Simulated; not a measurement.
# How long does CCSD(T) take for CH2MgOSn?

CH2MgOSn (SMILES [CH2]1[O+]2[Mg][Sn-]12) has 6 atoms, and is taken here as neutral and with spin multiplicity 1. A run at the CCSD(T)/def2-TZVP level (156 basis functions) finished in 65 s, on 2 threads of an Arm Neoverse V2. Every run below took under five minutes.

Neighbour distances include: Mg–Sn 2.85 Å, Sn–O 2.34 Å, Sn–C 2.23 Å, Mg–O 1.99 Å. Single points, run with an electronic-structure code. Settings: core potential. Each run used 2 threads of an Arm Neoverse V2.

| Method | Basis | Energy (hartree) | Correlation energy (hartree) | HOMO–LUMO gap (eV) | Dipole (D) | Wall time | Notes |
| --- | --- | --- | --- | --- | --- | --- | --- |
| PBE0 | def2-TZVPD (186 functions) | −528.71476 | – | 2.23 | 0.58 | 5.1 s | also forces |
| CCSD(T) | def2-TZVP (156 functions) | −527.81992 | −0.96284 | – | – | 65 s | 7 frozen orbitals |

No cost ratio is given, since the runs differ in settings.

The CCSD(T)/def2-TZVP run was launched with `dft run input.yaml --threads 2 --pin off --max-ram 4350MiB --events-out events.jsonl --progress --plain --runs-dir runs`.

Each time is the wall time of a single run on a shared host, where other jobs can slow it. The times of the program are those of a development build of December 2026. Unless noted, its times include a search for a lower state from other starts. Results belong to these settings; their convergence is not shown here.
